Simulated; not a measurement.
# The cost of calculations on AlSiH4ClF2

AlSiH4ClF2 has 9 atoms, and is taken here as neutral and with spin multiplicity 1. A geometry optimisation at the PBE0/6-31G* level (95 basis functions) needed 2.3 min, on 2 threads of an Intel Xeon Platinum 8259CL (Cascade Lake). Every run below took under five minutes.

Neighbour distances at the start: Al–Cl 2.18 Å, Al–F 1.64 Å, Si–H 1.46 to 1.48 Å. No bond of normal length joins AlClF2 and SiH4, which come within 2.25 Å. Geometry optimisation, computed with an electronic-structure code. Settings: 6-31G* (95 functions). PBE0 took 2.3 min on 2 threads of an Intel Xeon Platinum 8259CL (Cascade Lake). Result: energy −1193.78024 hartree, dipole 3.50 D.

Neighbour distances at the start: Al–Cl 2.18 Å, Al–F 1.66 Å, Si–H 1.49 to 1.50 Å. No bond of normal length joins AlClF2 and SiH4, which come within 2.12 Å. Geometry optimisation, computed with an electronic-structure code. Settings: def2-SVP (102 functions). PBE took 17 s on 2 threads of an Intel Xeon 6975P-C (Granite Rapids). Result: energy −1193.26457 hartree, dipole 3.13 D.

The PBE0/6-31G* run was launched with `dft run input.yaml --threads 2 --pin off --max-ram 3072MiB --backend cpu --events-out ev --progress --plain --runs-dir out`.

Times are wall-clock times, each measured once on a host shared with other jobs, which makes it rough. The program was a development build of December 2026, and later builds may differ in speed. Unless noted, its times include a search for a lower state from other starts. Results belong to these settings; their convergence is not shown here.
